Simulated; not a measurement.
# Li2Si at 3 levels of theory: results, times and hardware

Li2Si has 3 atoms, and is taken here with a charge of +1 and with spin multiplicity 2. A run at the PBE0-D4/def2-TZVP level (65 basis functions) finished in 1.8 s, on 4 threads of an AMD EPYC 9R45 (Zen 5). Every run below took under ten seconds.

Neighbour distances: Li–Si 2.51 Å. Single points, run with an electronic-structure code. Settings: def2-TZVP (65 functions); unrestricted. Each run used 4 threads of an AMD EPYC 9R45 (Zen 5).

| Method | Energy (hartree) | Wall time | Notes |
| --- | --- | --- | --- |
| PBE-D4 | −304.05627 | 0.45 s | no search from other starts; started from an earlier run |
| r²SCAN-D4 | −304.21689 | 0.75 s | no search from other starts; started from an earlier run |
| PBE0-D4 | −304.09212 | 1.8 s |  |

No ratio to PBE-D4 is drawn for r²SCAN-D4 or PBE0-D4, because of different settings or a start from an earlier run. ⟨S²⟩ of the unrestricted determinant reaches 1.66, against 0.75 for a pure spin state.

The PBE0-D4 run was launched with `dft run in.yaml --threads 4 --pin off --events-out ev --progress --plain --max-ram 3916MiB`.

Times are wall-clock times, each measured once on a host shared with other jobs, which makes it rough. The times of the program are those of a development build of December 2026. Unless noted, its times include a search for a lower state from other starts. The results hold for the settings shown, and need not be converged.
